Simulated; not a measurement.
# CHBN: results and run times by method

CHBN has 4 atoms, and is taken here as neutral and with spin multiplicity 2. A run at the CCSDT(Q)/cc-pVDZ level (47 basis functions) took 2.2 min, on 1 thread of an AMD EPYC.

Neighbour distances: C–N 1.25 Å, B–N 1.28 Å, B–H 1.17 Å. Single points, run with an electronic-structure code. Settings: cc-pVDZ (47 functions). Each run used 1 thread of an AMD EPYC.

| Method | Energy (hartree) | Correlation energy (hartree) | Wall time | Notes |
| --- | --- | --- | --- | --- |
| LDA | −117.08861 | – | 1.2 s | unrestricted |
| PBE | −118.03362 | – | 1.8 s | unrestricted |
| r²SCAN | −118.12042 | – | 4.7 s | unrestricted |
| HF | −117.49750 | – | 1.1 s | unrestricted |
| HSE06 | −118.03365 | – | 3.4 s | unrestricted |
| PBE0 | −118.03992 | – | 3.2 s | unrestricted |
| ωB97M-V | −118.14758 | – | 8.0 s | unrestricted |
| B2PLYP | −118.06845 | – | 2.7 s | 3 frozen orbitals; unrestricted |
| MP2 | −117.82131 | −0.33895 | 2.0 s | no frozen orbitals; restricted open-shell |
| RPA@PBE | −118.00320 | −0.53423 | 2.9 s | 3 frozen orbitals; unrestricted |
| MRCISD+Q(9,9) | −117.85443 | – | 42 s | frozen core; restricted open-shell |
| CCSD(T) | −117.85413 | −0.35663 | 7.5 s | 3 frozen orbitals; unrestricted |
| CCSDT(Q) | −117.85667 | −0.35917 | 2.2 min | 3 frozen orbitals; unrestricted |

No ratio to PBE is drawn for the higher levels, because of different settings or searches for a lower state. CCSDT(Q) lies 2.54 millihartree below CCSD(T).

The CCSDT(Q) run was launched with `dft run in.yaml --threads 1 --pin off --events-out ev --progress --plain --max-ram 2393MiB`.

Times are wall-clock times, each measured once on a host shared with other jobs, which makes it rough. The times of the program are those of a development build of December 2026. Unless noted, its times include a search for a lower state from other starts. Results belong to these settings; their convergence is not shown here.
